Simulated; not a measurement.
How long does CCSD(T) take for C8H14O2?

C8H14O2 (SMILES CC(=O)OC1CCCCC1) has 24 atoms, and is taken here as neutral and with spin multiplicity 1. A run at the CCSD(T)/def2-TZVPP level (506 basis functions) took 44 s, on one NVIDIA H100 GPU and 4 threads of an AMD EPYC 7R13 (Zen 3). Every run below took under a minute.

Neighbour distances: C–O 1.20 to 1.44 Å, C–C 1.50 to 1.53 Å, C–H 1.09 to 1.10 Å. Single points, run with an electronic-structure code. Each run used one NVIDIA H100 GPU and 4 threads of an AMD EPYC 7R13 (Zen 3).

Method     Basis                       Energy (hartree)  Correlation energy (hartree)  HOMO–LUMO gap (eV)  Dipole (D)  Wall time  Notes
BLYP-D4    def2-TZVPP (506 functions)  −463.77659        –                             5.48                –           2.2 s
revPBE-D4  def2-TZVPP (506 functions)  −463.85255        –                             5.49                –           2.1 s
B97M-V     def2-TZVPP (506 functions)  −463.90317        –                             6.33                –           2.9 s
r²SCAN-D4  def2-TZVPP (506 functions)  −463.67512        –                             6.08                1.99        2.8 s      also forces
HSE06-D4   def2-TZVPP (506 functions)  −463.38377        –                             7.48                –           2.1 s
PBE0-D4    def2-TZVPP (506 functions)  −463.41111        –                             8.28                –           2.1 s
ωB97X-V    def2-TZVPP (506 functions)  −463.80580        –                             13.06               –           2.9 s
PBE-QIDH   def2-TZVPP (506 functions)  −463.33084        –                             –                   –           3.5 s      10 frozen orbitals
MP2        def2-QZVPP (990 functions)  −462.98347        −1.93846                      –                   –           7.5 s      10 frozen orbitals
RPA@PBE    def2-TZVPP (506 functions)  −463.85257        −2.93417                      –                   –           6.0 s      10 frozen orbitals
CCSD(T)    def2-TZVPP (506 functions)  −462.98810        −1.96382                      –                   –           44 s       10 frozen orbitals

No ratio to BLYP-D4/def2-TZVPP is drawn for the higher levels, because of different settings or a GPU on a shared host.

The CCSD(T)/def2-TZVPP run was launched with:
    dft run in.yaml --threads 4 --pin off --events-out ev --progress --plain --max-ram 63488MiB --backend cuda --devices 0, --max-vram 37GiB

Times are wall-clock times, each measured once on a shared host, where other jobs can slow it. Other jobs may have used the GPU too. The program was a development build of December 2026, and later builds may differ in speed. Unless noted, its times include a search for a lower state from other starts. The results hold for the settings shown, and need not be converged.
